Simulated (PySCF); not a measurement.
How long does PBE0 take for C5HClFNS?

C5HClFNS (SMILES N#Cc1c(Cl)csc1F) has 10 atoms, and is taken here as neutral and with spin multiplicity 1. A TDDFT calculation at the PBE0/def2-SVPD level (205 basis functions) finished in 49 s in PySCF, on 1 thread of an Arm Neoverse N1. Every run below took under a minute.

Neighbour distances include: C–Cl 1.71 Å, C–S 1.72 Å, C–F 1.32 Å, C–N 1.14 Å. TDDFT calculations with polarisability, computed with PySCF 2.14.0 (with in-house routines). Settings: def2-SVPD (205 functions); density fitting. Each run used 1 thread of an Arm Neoverse N1.

Method  Lowest singlet excitation (eV)  HOMO–LUMO gap (eV)  Wall time  Notes
LDA     4.41                            3.80                15 s       6 singlets and 2 triplets; Tamm–Dancoff; continuum solvent, tetrahydrofuran
PBE0    5.05                            5.84                49 s       6 singlets and 2 triplets

No ratio is drawn from the two times, since the runs differ in settings.

Times are wall-clock times, each measured once on a host shared with other jobs, which makes it rough. Results belong to these settings; their convergence is not shown here.
